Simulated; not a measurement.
# How long does CCSD(T) take for C2H7FOSi?

C2H7FOSi (SMILES C[SiH2]C(O)F) has 12 atoms, and is taken here as neutral and with spin multiplicity 1. A run at the CCSD(T)/def2-TZVPP level (264 basis functions) needed 3.7 min, on 4 threads of an Arm Neoverse V1.

Neighbour distances include: Si–C 1.86 to 1.91 Å, C–F 1.40 Å, C–O 1.38 Å, Si–H 1.49 Å. Single points, run with an electronic-structure code. Each one ran with 4 threads of an Arm Neoverse V1.

| Method | Basis | Energy (hartree) | Correlation energy (hartree) | HOMO–LUMO gap (eV) | Dipole (D) | Wall time | Notes |
| --- | --- | --- | --- | --- | --- | --- | --- |
| PBE-D4 | def2-TZVPP (264 functions) | −544.67286 | – | 6.49 | 1.02 | 2.5 s | also forces |
| r²SCAN-D4 | def2-TZVPP (264 functions) | −544.95039 | – | 7.38 | 1.05 | 4.9 s | also forces |
| PBE0-D4 | def2-TZVPP (264 functions) | −544.71339 | – | 8.86 | – | 3.0 s |  |
| ωB97M-V | def2-TZVPP (264 functions) | −544.98640 | – | 12.69 | 1.09 | 12 s | also forces |
| ωB97X-V | def2-TZVPP (264 functions) | −544.97757 | – | 13.23 | – | 8.0 s |  |
| B2PLYP | def2-TZVPP (264 functions) | −544.80333 | – | – | – | 5.5 s | 9 frozen orbitals |
| MP2 | def2-QZVPP (508 functions) | −544.22268 | −1.03757 | – | – | 25 s | 9 frozen orbitals |
| CCSD(T) | def2-TZVPP (264 functions) | −544.20381 | −1.03931 | – | – | 3.7 min | 9 frozen orbitals |

On like hardware and at like settings, r²SCAN-D4/def2-TZVPP took about 1.9 times as long as PBE-D4/def2-TZVPP, and ωB97M-V/def2-TZVPP about 4.6 times. No ratio to PBE-D4/def2-TZVPP is drawn for the other higher levels, since the runs differ in settings.

The CCSD(T)/def2-TZVPP run was launched with `dft run in.yaml --threads 4 --pin off --events-out ev --progress --plain --max-ram 10444MiB`.

Each time is the wall time of a single run on a shared host, where other jobs can slow it. The times of the program are those of a development build of December 2026. Unless noted, its times include a search for a lower state from other starts. Results belong to these settings; their convergence is not shown here.
